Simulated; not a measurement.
# How long does CCSD(T) take for B2SiH4O?

B2SiH4O has 8 atoms, and is taken here as neutral and with spin multiplicity 1. A run at the CCSD(T)/def2-TZVPP level (191 basis functions) finished in 40 s, on 2 threads of an Arm Neoverse V2.

Neighbour distances include: Si–O 1.85 Å, B–Si 2.03 to 2.08 Å, B–O 1.28 Å, B–B 1.63 Å. Single points, run with an electronic-structure code. Settings: def2-TZVPP (191 functions). Each run used 2 threads of an Arm Neoverse V2.

| Method | Energy (hartree) | Correlation energy (hartree) | HOMO–LUMO gap (eV) | Wall time | Notes |
| --- | --- | --- | --- | --- | --- |
| PBE-D4 | −416.57982 | – | – | 2.0 s |  |
| r²SCAN-D4 | −416.79379 | – | – | 3.7 s |  |
| B3LYP-D4 | −416.92856 | – | – | 2.7 s |  |
| PBE0-D4 | −416.61621 | – | 6.00 | 2.5 s |  |
| ωB97M-V | −416.81597 | – | – | 8.5 s |  |
| CCSD(T) | −416.16962 | −0.62204 | – | 40 s | 8 frozen orbitals |

On like hardware and at like settings, r²SCAN-D4 took about 1.9 times as long as PBE-D4, ωB97M-V about 4.3 times and CCSD(T) about 20 times.

The CCSD(T) run was launched with `dft run in.yaml --threads 2 --pin off --events-out ev --progress --plain --max-ram 4352MiB`.

Each time is the wall time of a single run on a host shared with other jobs, which makes it rough. The times of the program are those of a development build of December 2026. Unless noted, its times include a search for a lower state from other starts. Results belong to these settings; their convergence is not shown here.
